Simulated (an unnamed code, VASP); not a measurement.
# Timings for Mg3CdS2: PBE and r²SCAN

The system is a crystal of composition Mg3CdS2. A run at the r²SCAN level (6 atoms, 12×12×4 k mesh) finished in 13 min in VASP, with 1 MPI rank on an Intel Xeon.

Starting cell: 6 atoms, space group P3m1, edges of 3.669, 3.669 and 10.988 Å, angles of 90°, 90° and 120°, 21.35 Å³ per atom. Relaxation of cell and atoms, computed with the unnamed code. Settings: plane waves to 420 eV with PAW; a 6×6×2 k mesh; no spin polarisation; PBE. Result: relaxed volume 21.58 Å³/atom, gap 0.04 eV.

Another cell: 6 atoms, space group P3m1, edges of 3.645, 3.645 and 11.218 Å, angles of 90°, 90° and 120°, 21.51 Å³ per atom. Single point with forces and stress, computed with VASP 6.6.1. Settings: plane waves to 660 eV with PAW (Cd, Mg, S); a 12×12×4 k mesh; no spin polarisation. r²SCAN took 13 min with 1 MPI rank on an Intel Xeon. Result: no gap, pressure −1.3 GPa, largest force 0.065 eV/Å.

The time of r²SCAN includes a first step with PBE, which took 2.9 min.

Each step of the r²SCAN run was launched with `mpirun -np 1 vasp_std > vasp.out`.

Times are wall-clock times, each measured once on a host shared with other jobs, which makes it rough. The unnamed code was a development build of December 2026. Gaps are read on the k mesh, which can miss the band edges. The results hold for the settings shown, and need not be converged.
